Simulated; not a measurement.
# How long does CCSD(T) take for C6H10O2?

C6H10O2 (SMILES COC1=C(O)C(C)C1) has 18 atoms, and is taken here as neutral and with spin multiplicity 1. A run at the CCSD(T)/def2-SVP level (162 basis functions) took 3.1 min, on 2 threads of an Intel Xeon at 2.5 GHz (Skylake/Cascade Lake). Every run below took under five minutes.

Neighbour distances: C–O 1.34 to 1.42 Å, C–C 1.35 to 1.57 Å, O–H 0.97 Å, C–H 1.10 to 1.11 Å. Single points, run with an electronic-structure code. Each run used 2 threads of an Intel Xeon at 2.5 GHz (Skylake/Cascade Lake).
- MP2 (def2-TZVPP, 388 functions; 8 frozen orbitals): 50 s; energy −384.30775 hartree, correlation energy −1.47431 hartree
- CCSD(T) (def2-SVP, 162 functions; 8 frozen orbitals): 3.1 min; energy −383.69467 hartree, correlation energy −1.29986 hartree

No ratio is drawn from the two times, since the runs differ in settings.

Another geometry was used too. Neighbour distances: C–O 1.36 to 1.41 Å, C–C 1.33 to 1.55 Å, O–H 0.96 Å, C–H 1.09 to 1.10 Å. Single point, run with an electronic-structure code. Settings: def2-SVP (162 functions); no search from other starts. r²SCAN-D4 took 6.3 s on 2 threads of an Intel Xeon at 2.5 GHz (Skylake/Cascade Lake). Result: energy −384.53190 hartree, HOMO–LUMO gap 5.40 eV.

The CCSD(T)/def2-SVP run was launched with `dft run input.yaml --threads 2 --pin off --max-ram 5220MiB --events-out events.jsonl --progress --plain --runs-dir runs`.

Each time is the wall time of a single run on a host shared with other jobs, which makes it rough. The times of the program are those of a development build of December 2026. Unless noted, its times include a search for a lower state from other starts. The results hold for the settings shown, and need not be converged.
